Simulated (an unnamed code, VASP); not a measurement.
# AlBH6 at 2 levels of theory: results, times and hardware

The system is a crystal of composition AlBH6. A relaxation of cell and atoms at the r²SCAN+rVV10 level (8 atoms, 8×8×6 k mesh) took 31 min in VASP, with 1 MPI rank on an Intel Xeon.

Starting cell: 8 atoms, space group R-3, edges of 4.004, 4.005 and 4.256 Å, angles of 61.9°, 90° and 60°, 6.20 Å³ per atom. Relaxation of cell and atoms, computed with VASP 6.6.1. Settings: plane waves to 600 eV with PAW (Al, B, H); an 8×8×6 k mesh; no spin polarisation. r²SCAN+rVV10 took 31 min with 1 MPI rank on an Intel Xeon. Result: relaxed volume 6.31 Å³/atom, gap 0.36 eV.

The time of r²SCAN+rVV10 includes a first step with PBE, which took 51 s.

Starting cell: 8 atoms, space group P-1, edges of 4.556, 4.603 and 4.928 Å, angles of 63.6°, 89.8° and 61.8°, 9.84 Å³ per atom. Relaxation of cell and atoms, run with the unnamed code. Settings: plane waves to 420 eV with PAW; a 6×6×6 k mesh; no spin polarisation; PBEsol. Result: relaxed volume 6.20 Å³/atom, gap 0.12 eV.

Each step of the r²SCAN+rVV10 run was launched with `mpirun -np 1 vasp_std > vasp.out`.

Times are wall-clock times, each measured once on a shared host, where other jobs can slow it. The unnamed code was a development build of December 2026. Gaps are read on the k mesh, which can miss the band edges. The results hold for the settings shown, and need not be converged.
